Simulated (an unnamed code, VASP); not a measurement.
# GaSi63: results and run times by method

The system is a supercell of composition GaSi63 with a charge of −1 per cell. A relaxation of the atoms at the HSE06 level (64 atoms, 1×1×1 shifted k mesh) took 25 s in the unnamed code, on one NVIDIA GB300 GPU and 8 threads of an Arm Neoverse V2.

Starting cell: 64 atoms, edges of 10.866 Å, angles of 90°, 20.04 Å³ per atom. Relaxation of the atoms, run with the unnamed code. Further output: populations and analysis of states. Settings: plane waves to 420 eV with PAW; a 1×1×1 shifted k mesh; no spin polarisation; symmetry off. HSE06 took 25 s on one NVIDIA GB300 GPU and 8 threads of an Arm Neoverse V2. Result: gap 1.70 eV.

Another structure of this composition: 64 atoms, edges of 10.161, 10.690 and 14.247 Å, angles of 108.3°, 92.9° and 109.8°, 21.26 Å³ per atom. Single point with forces, stress and populations, computed with VASP 6.6.1. Settings: plane waves to 400 eV with PAW (Ga_d, Si); a 1×1×1 k mesh; spin-polarised. PBE result: largest force 0.479 eV/Å.

A busy host probably lengthened the run of PBE.

The HSE06 run was launched with `dft run in.yaml --threads 8 --pin off --max-ram 76000MiB --runs-dir r --events-out ev --progress --plain --backend cuda --devices 0,`.

Each time is the wall time of a single run on a shared host, where other jobs can slow it. Other jobs may have used the GPU too. The unnamed code was a development build of December 2026, and later builds may differ in speed. Gaps lie between the cell's highest filled and lowest empty level on the k mesh. The results hold for the settings shown, and need not be converged.
